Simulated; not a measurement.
# Mg3Cd: results and run times by method

The system is a crystal of composition Mg3Cd. A relaxation of cell and atoms at the r²SCAN level (4 atoms, 10×10×10 k mesh) needed 63 s, on 1 thread of an Arm Neoverse V1. Every run below took under five minutes.

Starting cell: 4 atoms, space group Pm-3m, edges of 4.406 Å, angles of 90°, 21.38 Å³ per atom. Relaxations of cell and atoms, run with an electronic-structure code. Settings: a 10×10×10 k mesh; no spin polarisation.
- PBE (plane waves to 420 eV with PAW): 10 s on 1 thread of an AMD EPYC 9B14 (Zen 4); relaxed volume 22.22 Å³/atom, no gap
- r²SCAN (plane waves to 500 eV with PAW): 63 s on 1 thread of an Arm Neoverse V1; relaxed volume 21.62 Å³/atom, no gap

No ratio is drawn from the two times, since the runs differ in hardware and settings.

The r²SCAN run was launched with `dft run input.yaml --threads 1 --pin off --max-ram 2560MiB --backend cpu --events-out ev --progress --plain --runs-dir out`.

Times are wall-clock times, each measured once on a host shared with other jobs, which makes it rough. The times of the program are those of a development build of December 2026. The results hold for the settings shown, and need not be converged.
